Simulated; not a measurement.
GeH4Cl2: results and run times by method

GeH4Cl2 has 7 atoms, and is taken here as neutral and with spin multiplicity 1. A geometry optimisation at the PBE0-D4/def2-SVP level (88 basis functions) took 15 s, on 2 threads of an Arm Neoverse V2.

Neighbour distances at the start: Ge–Cl 2.15 to 2.20 Å, Ge–H 1.53 Å, H–H 0.72 Å. No bond of normal length joins GeH2Cl2 and H2, which come within 2.44 Å. Geometry optimisation, computed with an electronic-structure code. Settings: def2-SVP (88 functions). PBE0-D4 took 15 s on 2 threads of an Arm Neoverse V2. Result: energy −2998.73632 hartree, dipole 1.99 D.

Neighbour distances at the start: Ge–Cl 2.17 to 2.20 Å, Ge–H 1.54 to 1.55 Å, H–H 0.72 Å. No bond of normal length joins GeH2Cl2 and H2, which come within 1.92 Å. Geometry optimisation, run with an electronic-structure code. Settings: def2-SVP (88 functions). PBE took 21 s on 2 threads of an AMD EPYC 7R43 (Zen 3). Result: energy −2998.59338 hartree, dipole 1.83 D.

The PBE0-D4 run was launched with:
    dft run input.yaml --threads 2 --pin off --max-ram 3072MiB --backend cpu --events-out ev --progress --plain --runs-dir out

Each time is the wall time of a single run on a host shared with other jobs, which makes it rough. The times of the program are those of a development build of December 2026. Unless noted, its times include a search for a lower state from other starts. Results belong to these settings; their convergence is not shown here.
